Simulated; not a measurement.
# Timings for AlB2: PBE, PBE0 and more

AlB2 has 3 atoms, and is taken here with a charge of −1 and with spin multiplicity 3, which need not be its ground state. A run at the PBE0-D4/def2-TZVPD level (117 basis functions) took 1.1 s, on 4 threads of an Arm Neoverse V2.

Neighbour distances: Al–B 2.01 Å, B–B 1.56 Å. Single points, run with an electronic-structure code. Settings: def2-TZVPD (117 functions); unrestricted; no search from other starts. Each one ran with 4 threads of an Arm Neoverse V2.
- PBE-D4 (started from an earlier run): 0.90 s; energy −291.79269 hartree
- r²SCAN-D4 (started from an earlier run): 2.0 s; energy −291.94403 hartree
- PBE0-D4: 1.1 s; energy −291.81491 hartree

No ratio to PBE-D4 is drawn for r²SCAN-D4 or PBE0-D4, because of different settings or a start from an earlier run. The highest filled level lies above zero in at least one run, where the extra charge is then held only by the finite basis.

The PBE0-D4 run was launched with `dft run in.yaml --threads 4 --pin off --events-out ev --progress --plain --max-ram 3916MiB`.

Each time is the wall time of a single run on a host shared with other jobs, which makes it rough. The program was a development build of December 2026, and later builds may differ in speed. Results belong to these settings; their convergence is not shown here.
